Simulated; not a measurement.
CHFNaSe: results and run times by method

CHFNaSe has 5 atoms, and is taken here as neutral and with spin multiplicity 2. A run at the CCSD(T)/def2-SVP level (80 basis functions) needed 42 s, on 1 thread of an Arm Neoverse V2. Every run below took under a minute.

Neighbour distances include: Na–Se 2.95 Å, C–Se 1.74 Å, Na–F 2.01 Å, Na–C 2.55 Å. Single points, run with an electronic-structure code. Settings: unrestricted. Each run used 1 thread of an Arm Neoverse V2.

Method   Basis                       Energy (hartree)  Correlation energy (hartree)  Wall time  Notes
MP2      def2-TZVPP (156 functions)  −2700.41846       −0.82949                      45 s       12 frozen orbitals
CCSD(T)  def2-SVP (80 functions)     −2699.64616       −0.58697                      42 s       12 frozen orbitals

No ratio is drawn from the two times, since the runs differ in settings. ⟨S²⟩ of the unrestricted determinant reaches 1.27, against 0.75 for a pure spin state. The T1 diagnostic reaches 0.049, so coupled cluster is less dependable here than usual.

Another geometry was used too. Neighbour distances include: Na–Se 3.39 Å, C–Se 1.71 Å, Na–F 1.77 Å, Na–C 2.48 Å. Single point, computed with an electronic-structure code. Settings: def2-SVP (80 functions); unrestricted; no search from other starts. r²SCAN-D4 took 4.8 s on 1 thread of an Arm Neoverse V2. Result: energy −2701.77194 hartree.

The CCSD(T)/def2-SVP run was launched with:
    dft run input.yaml --threads 1 --pin off --max-ram 2610MiB --events-out events.jsonl --progress --plain --runs-dir runs

Each time is the wall time of a single run on a host shared with other jobs, which makes it rough. The program was a development build of December 2026, and later builds may differ in speed. Unless noted, its times include a search for a lower state from other starts. The results hold for the settings shown, and need not be converged.
